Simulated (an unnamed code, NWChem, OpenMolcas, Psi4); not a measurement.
# The cost of calculations on C2H6B

C2H6B has 9 atoms, and is taken here with a charge of −1 and with spin multiplicity 1.

Neighbour distances: B–C 1.53 to 1.56 Å, C–H 1.09 to 1.10 Å, B–H 1.20 Å. Single points, computed with Psi4 1.11. Settings: 6-311+G** (102 functions).

| Method | Energy (hartree) | Correlation energy (hartree) | HOMO–LUMO gap (eV) | Wall time | Hardware | Notes |
| --- | --- | --- | --- | --- | --- | --- |
| PBE | −104.53130 | – | 1.99 | 42 s | 1 thread, Intel Xeon Platinum 8259CL (Cascade Lake) | also forces |
| r²SCAN | −104.62020 | – | 2.76 | 90 s | 1 thread, AMD EPYC 7R43 (Zen 3) | also forces |
| HF | −103.90072 | – | 6.26 | 6.9 s | 1 thread, Intel Xeon Platinum 8488C (Sapphire Rapids) |  |
| B3LYP | −104.70942 | – | 2.93 | 20 s | 1 thread, Intel Xeon 6975P-C (Granite Rapids) | also forces |
| ωB97M-V | −104.62219 | – | 5.87 | 3.5 min | 1 thread, Intel Xeon Platinum 8488C (Sapphire Rapids) |  |
| ωB97X-V | −104.65959 | – | 6.48 | 2.9 min | 1 thread, Intel Xeon Platinum 8488C (Sapphire Rapids) |  |
| B2PLYP | −104.56502 | – | – | 17 s | 1 thread, Intel Xeon 6975P-C (Granite Rapids) | 3 frozen orbitals; density fitting for correlation |
| MP2 | −104.31988 | −0.41917 | – | 11 s | 1 thread, Intel Xeon Platinum 8488C (Sapphire Rapids) | 3 frozen orbitals |
| MP3 | −104.35358 | −0.45286 | – | 19 s | 1 thread, AMD EPYC 7R43 (Zen 3) | 3 frozen orbitals |
| CCSD | −104.35929 | −0.45857 | – | 1.7 min | 1 thread, Intel Xeon at 2.5 GHz (Skylake/Cascade Lake) | 3 frozen orbitals |

With matching settings and hardware, ωB97M-V took about 30 times as long as HF. No ratio to HF is drawn for some of the others, since the runs differ in hardware or settings. The highest filled level lies above zero in at least one run, where the extra charge is then held only by the finite basis. MP2 gives 91 % of the correlation energy of CCSD. A busy host probably lengthened the run of CCSD.

The geometry is the same as above. Single points, computed with OpenMolcas 26.06. Settings: 6-311+G** (102 functions). Hardware for each run: 1 thread of an AMD EPYC 9R45 (Zen 5).

| Method | Energy (hartree) | Correlation energy (hartree) | HOMO–LUMO gap (eV) | Notes |
| --- | --- | --- | --- | --- |
| PBE | −104.53129 | – | 1.99 |  |
| r²SCAN | −104.62019 | – | 2.75 |  |
| HF | −103.90072 | – | 6.26 |  |
| B3LYP | −104.70942 | – | 2.93 |  |
| B2PLYP | −104.56502 | – | – | 3 frozen orbitals |
| MP2 | −104.31988 | −0.41917 | – | 3 frozen orbitals |
| CCSD(T) | −104.37647 | −0.47575 | – | 3 frozen orbitals; Cholesky decomposition |

The highest filled level lies above zero in at least one run, where the extra charge is then held only by the finite basis.

The geometry is the same as above. Single points, computed with NWChem 7.3.0. Settings: 6-311+G** (102 functions). Hardware for each run: 1 thread of an AMD EPYC 9R45 (Zen 5).

| Method | Energy (hartree) | Correlation energy (hartree) | HOMO–LUMO gap (eV) | Notes |
| --- | --- | --- | --- | --- |
| PBE | −104.53130 | – | – |  |
| HF | −103.90072 | – | – |  |
| B3LYP | −104.70942 | – | 2.93 |  |
| MP2 | −104.31988 | −0.41917 | – | 3 frozen orbitals |
| CCSD(T) | −104.37647 | −0.47575 | – | 3 frozen orbitals |

At the same numerical settings on the same kind of machine, B3LYP took about as long as PBE. No ratio to PBE is drawn for MP2 or CCSD(T), since the runs differ in settings. The highest filled level lies above zero in at least one run, where the extra charge is then held only by the finite basis. MP2 gives 88 % of the correlation energy of CCSD(T).

Neighbour distances at the start: B–C 1.43 to 1.63 Å, C–H 1.09 to 1.10 Å, B–H 1.22 Å. Geometry optimisations, run with the unnamed code.

| Method | Basis | Energy (hartree) | Hardware |
| --- | --- | --- | --- |
| revPBE-D4 | def2-SVP (72 functions) | −104.56784 | 1 thread, AMD EPYC 9R45 (Zen 5) |
| PBE0-D4 | def2-TZVPD (165 functions) | −104.57006 | 2 threads, Arm Neoverse V1 |

The CCSD(T)/6-311+G** (OpenMolcas) run was launched with `pymolcas run.input > run.log`.

Times are wall-clock times, each measured once on a host shared with other jobs, which makes it rough. Results belong to these settings; their convergence is not shown here.
